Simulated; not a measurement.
# KGeSiH3: results and run times by method

KGeSiH3 has 6 atoms, and is taken here as neutral and with spin multiplicity 3, which need not be its ground state. A run at the r²SCAN-D4/def2-SVP level (89 basis functions) took 14 s, on 2 threads of an Intel Xeon at 2.5 GHz (Skylake/Cascade Lake).

Neighbour distances: K–Ge 3.68 Å, Ge–Si 2.38 Å, K–Si 3.22 Å, Ge–H 1.55 to 1.62 Å. Single points, computed with an electronic-structure code. Settings: unrestricted. Each one ran with 2 threads of an Intel Xeon at 2.5 GHz (Skylake/Cascade Lake).
- r²SCAN-D4 (def2-SVP, 89 functions; no search from other starts): 14 s; energy −2967.66510 hartree
- HF (STO-3G, 43 functions): 6.7 s; energy −2932.08709 hartree

No ratio is drawn from the two times, since the runs differ in settings. A busy host probably lengthened the run of HF/STO-3G.

The r²SCAN-D4/def2-SVP run was launched with `dft run input.yaml --threads 2 --pin off --max-ram 4350MiB --events-out events.jsonl --progress --plain --runs-dir runs`.

Times are wall-clock times, each measured once on a shared host, where other jobs can slow it. The times of the program are those of a development build of December 2026. Unless noted, its times include a search for a lower state from other starts. The results hold for the settings shown, and need not be converged.
